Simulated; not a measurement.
# How long does CCSD(T) take for CdSi2H6O2?

CdSi2H6O2 has 11 atoms, and is taken here with a charge of +1 and with spin multiplicity 2. A run at the CCSD(T)/def2-TZVPP level (286 basis functions) needed 54 s, on one NVIDIA H100 GPU and 2 threads of an AMD EPYC 7R13 (Zen 3). Every run below took under a minute.

Neighbour distances: Cd–O 1.95 Å, Si–O 1.63 Å, Si–H 1.49 Å. Single points, run with an electronic-structure code. Settings: unrestricted; core potential. Each one ran with one NVIDIA H100 GPU and 2 threads of an AMD EPYC 7R13 (Zen 3).

| Method | Basis | Energy (hartree) | Correlation energy (hartree) | Wall time | Notes |
| --- | --- | --- | --- | --- | --- |
| PBE-D4 | def2-TZVPP (286 functions) | −900.17288 | – | 13 s |  |
| r²SCAN-D4 | def2-TZVPP (286 functions) | −900.56197 | – | 14 s |  |
| B3LYP-D4 | def2-TZVPP (286 functions) | −900.73563 | – | 25 s |  |
| PBE0-D4 | def2-TZVPP (286 functions) | −900.19893 | – | 24 s |  |
| ωB97M-V | def2-TZVPP (286 functions) | −900.42999 | – | 43 s |  |
| B2PLYP | def2-TZVPP (286 functions) | −900.17531 | – | 27 s | 12 frozen orbitals |
| MP2 | def2-QZVPP (522 functions) | −899.33059 | −1.50494 | 27 s | 12 frozen orbitals |
| CCSD(T) | def2-TZVPP (286 functions) | −899.23916 | −1.44508 | 54 s | 12 frozen orbitals |

No ratio to PBE-D4/def2-TZVPP is drawn for the higher levels, because of different settings or searches for a lower state.

The CCSD(T)/def2-TZVPP run was launched with `dft run in.yaml --threads 2 --pin off --events-out ev --progress --plain --max-ram 22528MiB --backend cuda --devices 0, --max-vram 18GiB`.

Each time is the wall time of a single run on a host shared with other jobs, which makes it rough. Other jobs may have used the GPU too. The program was a development build of December 2026, and later builds may differ in speed. Unless noted, its times include a search for a lower state from other starts. Results belong to these settings; their convergence is not shown here.
